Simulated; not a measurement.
# What PBE and CCSDT(Q) cost for HfNH2

HfNH2 has 4 atoms, and is taken here as neutral and with spin multiplicity 2. A run at the CCSDT(Q)/def2-SVP level (56 basis functions) finished in 93 s, on 1 thread of an Arm Neoverse V2. Every run below took under five minutes.

Neighbour distances: Hf–N 2.02 Å, N–H 1.01 Å. Single points, run with an electronic-structure code. Settings: def2-SVP (56 functions); core potential. Each run used 1 thread of an Arm Neoverse V2.

| Method | Energy (hartree) | Correlation energy (hartree) | Dipole (D) | Wall time | Notes |
| --- | --- | --- | --- | --- | --- |
| PBE | −103.78980 | – | – | 29 s | unrestricted |
| r²SCAN | −103.82095 | – | 0.86 | 96 s | unrestricted; also forces |
| HF | −102.98302 | – | – | 2.3 s | unrestricted |
| B3LYP | −103.86172 | – | – | 24 s | unrestricted |
| BHLYP | −103.70551 | – | – | 22 s | unrestricted |
| CAM-B3LYP | −103.76720 | – | – | 28 s | unrestricted |
| B2PLYP | −103.60729 | – | – | 48 s | 5 frozen orbitals; unrestricted |
| RPA@PBE | −103.36348 | −0.40946 | – | 57 s | 5 frozen orbitals; unrestricted |
| BCCD | −103.23301 | −0.24999 | – | 23 s | 5 frozen orbitals; unrestricted |
| CCSD(T) | −103.24160 | −0.26408 | – | 25 s | 5 frozen orbitals; restricted open-shell; also forces |
| CCSDT(Q) | −103.24327 | −0.26576 | – | 93 s | 5 frozen orbitals; restricted open-shell |

No ratio to PBE is drawn for the higher levels, because of different settings or searches for a lower state. ⟨S²⟩ of the unrestricted determinant reaches 0.96, against 0.75 for a pure spin state. CCSDT(Q) lies 1.67 millihartree below CCSD(T). The T1 diagnostic reaches 0.054, so coupled cluster is less dependable here than usual.

The CCSDT(Q) run was launched with `dft run in.yaml --threads 1 --pin off --events-out ev --progress --plain --max-ram 2393MiB`.

Each time is the wall time of a single run on a shared host, where other jobs can slow it. The program was a development build of December 2026, and later builds may differ in speed. Unless noted, its times include a search for a lower state from other starts. Results belong to these settings; their convergence is not shown here.
